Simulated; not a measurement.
# CH3BOS: results and run times by method

CH3BOS has 7 atoms, and is taken here with a charge of +1 and with spin multiplicity 2. A run at the CCSD(T)/def2-TZVPP level (177 basis functions) needed 2.9 min, on 2 threads of an Arm Neoverse V1. Every run below took under five minutes.

Neighbour distances include: C–S 1.76 Å, C–O 1.52 Å, B–O 1.32 Å, B–C 1.51 Å. Single points, run with an electronic-structure code. Settings: unrestricted. Hardware for each run: 2 threads of an Arm Neoverse V1.

| Method | Basis | Energy (hartree) | Correlation energy (hartree) | Wall time | Notes |
| --- | --- | --- | --- | --- | --- |
| PBE-D4 | def2-TZVPP (177 functions) | −537.54487 | – | 4.3 s |  |
| r²SCAN-D4 | def2-TZVPP (177 functions) | −537.77460 | – | 8.0 s |  |
| B3LYP-D4 | def2-TZVPP (177 functions) | −537.90393 | – | 4.9 s |  |
| PBE0-D4 | def2-TZVPP (177 functions) | −537.57520 | – | 6.0 s |  |
| ωB97M-V | def2-TZVPP (177 functions) | −537.79828 | – | 18 s |  |
| B2PLYP | def2-TZVPP (177 functions) | −537.63714 | – | 10 s | 8 frozen orbitals |
| MP2 | def2-QZVPP (331 functions) | −537.11140 | −0.67718 | 38 s | 8 frozen orbitals |
| CCSD(T) | def2-TZVPP (177 functions) | −537.11274 | −0.69628 | 2.9 min | 8 frozen orbitals |

No ratio to PBE-D4/def2-TZVPP is drawn for the higher levels, because of different settings or searches for a lower state.

The CCSD(T)/def2-TZVPP run was launched with `dft run in.yaml --threads 2 --pin off --events-out ev --progress --plain --max-ram 4352MiB`.

Each time is the wall time of a single run on a host shared with other jobs, which makes it rough. The program was a development build of December 2026, and later builds may differ in speed. Unless noted, its times include a search for a lower state from other starts. The results hold for the settings shown, and need not be converged.
